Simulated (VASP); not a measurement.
# CaTaO6: results and run times by method

The system is a crystal of composition CaTaO6. A run at the r²SCAN level (8 atoms, 6×6×8 k mesh) took 15 min in VASP, with 1 MPI rank on an Intel Xeon.

Cell: 8 atoms, space group P312, edges of 6.347, 6.347 and 3.902 Å, angles of 90°, 90° and 120°, 17.02 Å³ per atom. Single points with forces, stress and fields on a grid, run with VASP 6.6.1. Settings: a 6×6×8 k mesh; no spin polarisation. Each one ran with 1 MPI rank on an Intel Xeon.
- PBE (plane waves to 600 eV with PAW (Ca_sv, O, Ta_pv)): 5.9 min; no gap, pressure 0.3 GPa, largest force 0.058 eV/Å
- r²SCAN (plane waves to 660 eV with PAW (Ca_sv, O, Ta_pv)): 15 min; no gap, pressure −2.3 GPa, largest force 0.212 eV/Å

No cost ratio is given, since the runs differ in settings. The time of r²SCAN includes a first step with PBE, which took 4.2 min.

Each step of the r²SCAN run was launched with `mpirun -np 1 vasp_std > vasp.out`.

Each time is the wall time of a single run on a shared host, where other jobs can slow it. The results hold for the settings shown, and need not be converged.
